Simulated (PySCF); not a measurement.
# C8H11N at 2 levels of theory: results, times and hardware

C8H11N (SMILES CNc1ccccc1C) has 20 atoms, and is taken here as neutral and with spin multiplicity 1. A run at the B3LYP/def2-SVPD level (268 basis functions) finished in 29 s in PySCF, on 1 thread of an Arm Neoverse V2.

Neighbour distances: C–N 1.38 to 1.43 Å, C–C 1.39 to 1.50 Å, N–H 1.01 Å, C–H 1.09 to 1.11 Å. NMR calculation with field gradients and fields on a grid, run with PySCF 2.14.0 (with in-house routines). Settings: pcSseg-1 (208 functions); density fitting; continuum solvent, chloroform. WP04 took 49 s on 1 thread of an Arm Neoverse V2. Result: mean C shielding 68.8 ppm, mean H shielding 27.51 ppm, HOMO–LUMO gap 4.80 eV.

The geometry is the same as above. Single point, run with PySCF 2.14.0 (with in-house routines). Settings: def2-SVPD (268 functions); density fitting; continuum solvent, chloroform. B3LYP took 29 s on 1 thread of an Arm Neoverse V2. Result: energy −365.99551 hartree, HOMO–LUMO gap 5.27 eV, dipole 2.66 D.

Each time is the wall time of a single run on a host shared with other jobs, which makes it rough. Results belong to these settings; their convergence is not shown here.
